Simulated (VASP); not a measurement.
# Timings for Pb5S2Br6: PBEsol and r²SCAN

The system is a crystal of composition Pb5S2Br6. A run at the r²SCAN level (13 atoms, 6×6×2 k mesh) needed 45 min in VASP, with 1 MPI rank on an Intel Xeon.

Cell: 13 atoms, space group C2/m, edges of 4.227, 7.149 and 13.863 Å, angles of 82.3°, 90° and 107.2°, 30.48 Å³ per atom. Single point with forces, stress and fields on a grid, run with VASP 6.6.1. Settings: plane waves to 500 eV with PAW (Br, Pb_d, S); a 6×6×2 k mesh; no spin polarisation. PBEsol took 12 min with 1 MPI rank on an AMD EPYC (Zen 5). Result: gap 1.65 eV, pressure 1.6 GPa, largest force 1.627 eV/Å.

The forces show that the atoms are well away from equilibrium.

Another cell: 13 atoms, space group C2/m, edges of 4.243, 7.176 and 13.916 Å, angles of 82.3°, 90° and 107.2°, 30.83 Å³ per atom. Single point with forces and stress, run with VASP 6.6.1. Settings: plane waves to 550 eV with PAW (Br, Pb_d, S); a 6×6×2 k mesh; no spin polarisation. r²SCAN took 45 min with 1 MPI rank on an Intel Xeon. Result: gap 2.10 eV, pressure 2.6 GPa, largest force 1.611 eV/Å.

The forces show that the atoms are well away from equilibrium. The time of r²SCAN includes a first step with PBE, which took 14 min.

Each step of the r²SCAN run was launched with `mpirun -np 1 vasp_std > vasp.out`.

Each time is the wall time of a single run on a shared host, where other jobs can slow it. Gaps are read on the k mesh, which can miss the band edges. Results belong to these settings; their convergence is not shown here.
